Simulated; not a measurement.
# How long does CCSD(T) take for Li2F?

Li2F has 3 atoms, and is taken here as neutral and with spin multiplicity 2. A run at the CCSD(T)/def2-TZVPP level (69 basis functions) finished in 0.65 s, on 4 threads of an Arm Neoverse V2, building on an earlier run. Every run below took under ten seconds.

Neighbour distances: Li–F 1.67 Å, Li–Li 2.76 Å. Single points, run with an electronic-structure code. Settings: unrestricted. Hardware for each run: 4 threads of an Arm Neoverse V2.

| Method | Basis | Energy (hartree) | Correlation energy (hartree) | Dipole (D) | Wall time | Notes |
| --- | --- | --- | --- | --- | --- | --- |
| BLYP-D4 | def2-TZVP (59 functions) | −115.00269 | – | – | 0.35 s | no search from other starts; started from an earlier run |
| PBE-D4 | def2-TZVP (59 functions) | −114.86763 | – | 0.59 | 0.40 s | no search from other starts; started from an earlier run; also forces |
| r²SCAN-D4 | def2-TZVP (59 functions) | −114.95516 | – | – | 0.75 s | no search from other starts; started from an earlier run |
| HF | 6-31G (27 functions) | −114.41451 | – | – | 0.10 s | no search from other starts |
| B3LYP-D4 | def2-TZVP (59 functions) | −115.02739 | – | – | 0.35 s | no search from other starts; started from an earlier run |
| BHLYP-D4 | def2-TZVP (59 functions) | −114.97045 | – | – | 0.40 s | no search from other starts; started from an earlier run |
| PBE0-D4 | def2-TZVP (59 functions) | −114.87319 | – | – | 0.45 s | started from an earlier run |
| PBE-QIDH | def2-TZVP (59 functions) | −114.86725 | – | – | 0.40 s | 1 frozen orbital; no search from other starts; started from an earlier run |
| MP2 | def2-TZVP (59 functions) | −114.80514 | −0.33532 | – | 0.15 s | 1 frozen orbital; no search from other starts; started from an earlier run |
| RPA@PBE | def2-TZVP (59 functions) | −115.00184 | −0.55066 | – | 0.40 s | 1 frozen orbital; no search from other starts; started from an earlier run |
| CCSD(T) | def2-TZVPP (69 functions) | −114.82339 | −0.35253 | – | 0.65 s | 1 frozen orbital; no search from other starts; started from an earlier run |

No ratio to PBE-D4/def2-TZVP is drawn for the higher levels, since the runs differ in settings.

The CCSD(T)/def2-TZVPP run was launched with `dft run in.yaml --threads 4 --pin off --events-out ev --progress --plain --max-ram 3916MiB`.

Each time is the wall time of a single run on a shared host, where other jobs can slow it. The times of the program are those of a development build of December 2026. Unless noted, its times include a search for a lower state from other starts. Results belong to these settings; their convergence is not shown here.
